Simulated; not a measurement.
# GaBH: results and run times by method

GaBH has 3 atoms, and is taken here as neutral and with spin multiplicity 4, which need not be its ground state. A run at the full CI/6-31G level (40 basis functions) took 92 s, on 1 thread of an Arm Neoverse V1.

Neighbour distances: Ga–B 1.93 Å, B–H 1.18 Å. The geometry need not be a minimum. Single points, run with an electronic-structure code. Settings: 6-31G (40 functions). Hardware for each run: 1 thread of an Arm Neoverse V1.

| Method | Energy (hartree) | Correlation energy (hartree) | Wall time | Notes |
| --- | --- | --- | --- | --- |
| BLYP | −1949.86580 | – | 0.96 s | unrestricted |
| PBE | −1949.47576 | – | 0.96 s | unrestricted |
| r²SCAN | −1949.78050 | – | 2.3 s | unrestricted |
| HF | −1948.07056 | – | 0.57 s | unrestricted |
| B3LYP | −1949.86622 | – | 1.3 s | unrestricted |
| PBE0 | −1949.52740 | – | 1.2 s | unrestricted |
| ωB97M-V | −1949.68666 | – | 6.0 s | unrestricted |
| B2PLYP | −1949.35704 | – | 1.5 s | 15 frozen orbitals; unrestricted |
| MP2 | −1948.13495 | −0.06438 | 0.60 s | 15 frozen orbitals; unrestricted |
| RPA@PBE | −1948.19907 | −0.14742 | 1.6 s | 15 frozen orbitals; unrestricted |
| MRCISD+Q(5,5) | −1948.15694 | – | 3.2 s | frozen core; restricted open-shell |
| BCCD | −1948.15431 | −0.08375 | 1.4 s | 15 frozen orbitals; unrestricted |
| CCSD(T) | −1948.15707 | −0.08651 | 1.3 s | 15 frozen orbitals; unrestricted |
| CCSDT | −1963.39332 | −0.09133 | 1.8 s | 15 frozen orbitals; restricted open-shell; scalar-relativistic |
| CCSDT(Q) | −1948.15804 | −0.08747 | 3.7 s | 15 frozen orbitals; unrestricted |
| full CI | −1948.15766 | – | 92 s | 15 frozen orbitals; restricted open-shell |

No ratio to PBE is drawn for the higher levels, because of different settings or searches for a lower state. CCSDT(Q) lies 0.97 millihartree below CCSD(T).

The full CI run was launched with `dft run in.yaml --threads 1 --pin off --events-out ev --progress --plain --max-ram 2393MiB`.

Times are wall-clock times, each measured once on a shared host, where other jobs can slow it. The times of the program are those of a development build of December 2026. Unless noted, its times include a search for a lower state from other starts. Results belong to these settings; their convergence is not shown here.
